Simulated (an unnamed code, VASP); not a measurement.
# The cost of calculations on BeLu2Te4

The system is a crystal of composition BeLu2Te4. A relaxation of cell and atoms at the r²SCAN+rVV10 level (7 atoms, 6×6×6 k mesh) took 3.2 min in the unnamed code, on 4 threads of an Arm Neoverse V1.

Starting cell: 7 atoms, space group I-4, edges of 7.599 Å, angles of 132°, 132° and 70.3°, 33.99 Å³ per atom. Relaxation of cell and atoms, computed with the unnamed code. Settings: plane waves to 500 eV with PAW; a 6×6×6 k mesh; no spin polarisation. r²SCAN+rVV10 took 3.2 min on 4 threads of an Arm Neoverse V1. Result: relaxed volume 34.85 Å³/atom, gap 1.91 eV.

The cell is the same as at the start above. Single point with forces and stress, computed with VASP 6.6.1. Settings: plane waves to 600 eV with PAW (Be, Lu, Te); a 6×6×6 k mesh; no spin polarisation; PBEsol. Result: gap 1.54 eV, pressure 0.1 GPa, largest force 0.025 eV/Å.

The r²SCAN+rVV10 run was launched with `dft run input.yaml --threads 4 --pin off --max-ram 4608MiB --backend cpu --events-out ev --progress --plain --runs-dir out`.

Times are wall-clock times, each measured once on a shared host, where other jobs can slow it. The times of the unnamed code are those of a development build of December 2026. Gaps are read on the k mesh, which can miss the band edges. The results hold for the settings shown, and need not be converged.
